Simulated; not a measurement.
# What PBE and r²SCAN cost for KBa2P5O15

The system is a periodic cell of composition KBa2P5O15. A run at the r²SCAN level (46 atoms, 4×4×3 k mesh) finished in 5.5 min, on 4 threads of an Arm Neoverse V1.

Starting cell: 46 atoms, space group Pc, edges of 8.646, 7.329 and 13.729 Å, angles of 90°, 128.4° and 90°, 14.83 Å³ per atom. Relaxation of the atoms, run with an electronic-structure code. Further output: populations and field gradients. Settings: plane waves to 420 eV with PAW; a 4×4×3 k mesh; no spin polarisation. PBE took 13 min on 4 threads of an Arm Neoverse V1. Result: gap 5.32 eV.

Cell: 46 atoms, space group Pc, edges of 8.646, 7.329 and 13.729 Å, angles of 90°, 128.4° and 90°, 14.83 Å³ per atom. Single point with forces, stress, populations, fields on a grid and field gradients, computed with an electronic-structure code. Settings: plane waves to 500 eV with PAW; a 4×4×3 k mesh; no spin polarisation. r²SCAN took 5.5 min on 4 threads of an Arm Neoverse V1. Result: gap 5.92 eV, pressure −2.4 GPa, largest force 0.753 eV/Å.

The forces show that the atoms are well away from equilibrium.

The r²SCAN run was launched with `dft run input.yaml --threads 4 --pin off --max-ram 8192MiB --backend cpu --events-out ev --progress --plain --runs-dir out`.

Each time is the wall time of a single run on a shared host, where other jobs can slow it. The program was a development build of December 2026, and later builds may differ in speed. Gaps are read on the k mesh, which can miss the band edges. The results hold for the settings shown, and need not be converged.
